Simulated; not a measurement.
# What r²SCAN and CCSD(T) cost for Si3PH3

Si3PH3 (SMILES [Si]1#P2[SiH2][SiH]12) has 7 atoms, and is taken here as neutral and with spin multiplicity 1. A run at the CCSD(T)/def2-SVP level (87 basis functions) finished in 3.6 s, on 1 thread of an Arm Neoverse V2. Every run below took under a minute.

Neighbour distances: Si–P 2.21 to 2.54 Å, Si–Si 2.28 to 2.35 Å, Si–H 1.49 to 1.50 Å. Single points, computed with an electronic-structure code. Hardware for each run: 1 thread of an Arm Neoverse V2.
- PBE0 (def2-TZVPD, 199 functions; also forces): 12 s; energy −1211.14631 hartree, HOMO–LUMO gap 3.97 eV, dipole 1.33 D
- MP2 (def2-TZVPP, 210 functions; 20 frozen orbitals): 7.5 s; energy −1209.75450 hartree, correlation energy −0.49171 hartree
- CCSD(T) (def2-SVP, 87 functions; 20 frozen orbitals): 3.6 s; energy −1209.30157 hartree, correlation energy −0.46158 hartree

No ratio to PBE0/def2-TZVPD is drawn for MP2/def2-TZVPP or CCSD(T)/def2-SVP, since the runs differ in settings.

Another geometry was used too. Neighbour distances: Si–P 2.16 to 2.61 Å, Si–Si 2.30 to 2.36 Å, Si–H 1.46 to 1.49 Å. Single point, run with an electronic-structure code. Settings: def2-SVP (87 functions); no search from other starts. r²SCAN-D4 took 2.8 s on 1 thread of an Arm Neoverse V2. Result: energy −1211.11103 hartree, HOMO–LUMO gap 2.85 eV.

The CCSD(T)/def2-SVP run was launched with `dft run input.yaml --threads 1 --pin off --max-ram 2610MiB --events-out events.jsonl --progress --plain --runs-dir runs`.

Each time is the wall time of a single run on a host shared with other jobs, which makes it rough. The program was a development build of December 2026, and later builds may differ in speed. Unless noted, its times include a search for a lower state from other starts. The results hold for the settings shown, and need not be converged.
